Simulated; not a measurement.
# C2H5GeLiO at 2 levels of theory: results, times and hardware

C2H5GeLiO has 10 atoms, and is taken here as neutral and with spin multiplicity 1. A run at the r²SCAN-D4/def2-SVP level (108 basis functions) took 2.5 s, on 2 threads of an Arm Neoverse V1. Every run below took under ten seconds.

Neighbour distances include: Ge–C 2.22 Å, Li–Ge 3.02 Å, C–O 1.24 Å, C–C 1.40 Å. Single points, run with an electronic-structure code. Each run used 2 threads of an Arm Neoverse V1.
- r²SCAN-D4 (def2-SVP, 108 functions; no search from other starts): 2.5 s; energy −2238.49123 hartree
- HF (STO-3G, 43 functions): 0.24 s; energy −2210.60429 hartree

No ratio is drawn from the two times, since the runs differ in settings.

The r²SCAN-D4/def2-SVP run was launched with `dft run input.yaml --threads 2 --pin off --max-ram 4350MiB --events-out events.jsonl --progress --plain --runs-dir runs`.

Each time is the wall time of a single run on a host shared with other jobs, which makes it rough. The program was a development build of December 2026, and later builds may differ in speed. Unless noted, its times include a search for a lower state from other starts. Results belong to these settings; their convergence is not shown here.
